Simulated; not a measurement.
# AgGa31N32: results and run times by method

The system is a supercell of composition AgGa31N32 with a charge of −2 per cell. A run at the HSE06 level (64 atoms, 1×1×1 shifted k mesh) finished in 16 s, on one NVIDIA GB200 GPU and 8 threads of an Arm Neoverse V2.

Cell: 64 atoms, edges of 8.996 Å, angles of 90°, 11.38 Å³ per atom. Single points with forces, populations and analysis of states, run with an electronic-structure code. Settings: a 1×1×1 shifted k mesh; no spin polarisation; symmetry off. Each run used one NVIDIA GB200 GPU and 8 threads of an Arm Neoverse V2.
- r²SCAN (plane waves to 500 eV with PAW): 3.9 s; gap 2.25 eV, largest force 0.254 eV/Å
- HSE06 (plane waves to 420 eV with PAW): 16 s; gap 3.16 eV, largest force 0.243 eV/Å

No ratio is drawn from the two times, since the runs differ in settings.

The HSE06 run was launched with `dft run in.yaml --threads 8 --pin off --max-ram 118750MiB --runs-dir r --events-out ev --progress --plain --backend cuda --devices 0, --max-vram 170GiB`.

Each time is the wall time of a single run on a shared host, where other jobs can slow it. Other jobs may have used the GPU too. The times of the program are those of a development build of December 2026. Gaps lie between the cell's highest filled and lowest empty level on the k mesh. The 1×1×1 mesh is coarse, and a denser one would cost more. Results belong to these settings; their convergence is not shown here.
